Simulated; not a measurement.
# CH6NS at 2 levels of theory: results, times and hardware

CH6NS (SMILES C=[SH+].N) has 9 atoms, and is taken here with a charge of +1 and with spin multiplicity 1. A run at the r²SCAN-D4/def2-SVP level (76 basis functions) took 3.9 s, on 1 thread of an AMD EPYC (Zen 3).

Neighbour distances: C–S 1.62 Å, S–H 1.35 Å, N–H 1.02 Å, C–H 1.08 Å. No bond of normal length joins CH3S and NH3, which come within 2.32 Å. Single points, computed with an electronic-structure code. Hardware for each run: 1 thread of an AMD EPYC (Zen 3).

| Method | Basis | Energy (hartree) | Wall time | Notes |
| --- | --- | --- | --- | --- |
| r²SCAN-D4 | def2-SVP (76 functions) | −494.06362 | 3.9 s | no search from other starts |
| HF | STO-3G (25 functions) | −487.51770 | 0.57 s |  |

No ratio is drawn from the two times, since the runs differ in settings.

The r²SCAN-D4/def2-SVP run was launched with `dft run input.yaml --threads 1 --pin off --max-ram 2610MiB --events-out events.jsonl --progress --plain --runs-dir runs`.

Times are wall-clock times, each measured once on a host shared with other jobs, which makes it rough. The times of the program are those of a development build of December 2026. Unless noted, its times include a search for a lower state from other starts. Results belong to these settings; their convergence is not shown here.
